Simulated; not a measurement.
GaGeNH at 2 levels of theory: results, times and hardware

GaGeNH has 4 atoms, and is taken here with a charge of −1 and with spin multiplicity 3, which need not be its ground state. A run at the r²SCAN-D4/def2-SVPD level (104 basis functions) took 4.2 s, on 2 threads of an Arm Neoverse V1. Every run below took under ten seconds.

Neighbour distances: Ga–Ge 2.63 Å, Ge–N 1.80 Å, Ga–N 1.87 Å. No bond of normal length joins GaGeN and H, which come within 2.07 Å. Single points, computed with an electronic-structure code. Settings: unrestricted. Each run used 2 threads of an Arm Neoverse V1.

Method     Basis                      Energy (hartree)  Wall time  Notes
r²SCAN-D4  def2-SVPD (104 functions)  −4056.58987       4.2 s      no search from other starts
HF         STO-3G (42 functions)      −4006.85321       6.6 s

No cost ratio is given, since the runs differ in settings. ⟨S²⟩ of the unrestricted determinant reaches 2.95, against 2.00 for a pure spin state.

The r²SCAN-D4/def2-SVPD run was launched with:
    dft run input.yaml --threads 2 --pin off --max-ram 4350MiB --events-out events.jsonl --progress --plain --runs-dir runs

Times are wall-clock times, each measured once on a shared host, where other jobs can slow it. The program was a development build of December 2026, and later builds may differ in speed. Unless noted, its times include a search for a lower state from other starts. Results belong to these settings; their convergence is not shown here.
